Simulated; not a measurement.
# NaInHOCl at 3 levels of theory: results, times and hardware

NaInHOCl has 5 atoms, and is taken here as neutral and with spin multiplicity 1. A run at the CCSD(T)/def2-TZVP level (156 basis functions) took 35 s, on 1 thread of an Arm Neoverse V2. Every run below took under a minute.

Neighbour distances include: In–Cl 2.69 Å, Na–In 3.41 Å, In–O 2.20 Å, Na–Cl 2.50 Å. Single points, computed with an electronic-structure code. Settings: core potential. Hardware for each run: 1 thread of an Arm Neoverse V2.
- PBE0 (def2-TZVPD, 186 functions; also forces): 10 s; energy −888.33695 hartree, HOMO–LUMO gap 4.94 eV, dipole 5.48 D
- CCSD(T) (def2-TZVP, 156 functions; 11 frozen orbitals): 35 s; energy −887.14877 hartree, correlation energy −0.92690 hartree

No cost ratio is given, since the runs differ in settings.

Another geometry was used too. Neighbour distances include: In–Cl 2.56 Å, Na–In 3.16 Å, In–O 2.24 Å, Na–Cl 2.34 Å. Single point, run with an electronic-structure code. Settings: def2-SVP (78 functions); no search from other starts; core potential. r²SCAN-D4 took 2.5 s on 1 thread of an Arm Neoverse V2. Result: energy −888.32648 hartree.

The CCSD(T)/def2-TZVP run was launched with `dft run input.yaml --threads 1 --pin off --max-ram 2610MiB --events-out events.jsonl --progress --plain --runs-dir runs`.

Times are wall-clock times, each measured once on a host shared with other jobs, which makes it rough. The program was a development build of December 2026, and later builds may differ in speed. Unless noted, its times include a search for a lower state from other starts. The results hold for the settings shown, and need not be converged.
